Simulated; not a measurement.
# How long does MP2 take for CH3BFO2?

CH3BFO2 has 8 atoms, and is taken here as neutral and with spin multiplicity 2. A run at the MP2/def2-SVP level (85 basis functions) took 4.8 s, on 1 thread of an Arm Neoverse V2.

Neighbour distances: C–O 1.42 Å, B–F 1.33 Å, B–O 1.35 to 1.36 Å, C–H 1.10 Å. Single points, run with an electronic-structure code. Settings: def2-SVP (85 functions); unrestricted. Hardware for each run: 1 thread of an Arm Neoverse V2.
- PBE: 7.2 s; energy −314.53566 hartree
- HF: 4.8 s; energy −313.33021 hartree
- B3LYP: 7.8 s; energy −314.88788 hartree
- ωB97M-V: 26 s; energy −314.78083 hartree
- MP2 (5 frozen orbitals): 4.8 s; energy −314.04949 hartree, correlation energy −0.71928 hartree

No ratio to PBE is drawn for B3LYP, ωB97M-V or MP2, since the runs differ in settings.

The MP2 run was launched with `dft run job.yaml --threads 1 --pin off --max-ram 3480MiB --events-out events.jsonl --progress --plain --runs-dir runs`.

Each time is the wall time of a single run on a host shared with other jobs, which makes it rough. The program was a development build of December 2026, and later builds may differ in speed. Unless noted, its times include a search for a lower state from other starts. Results belong to these settings; their convergence is not shown here.
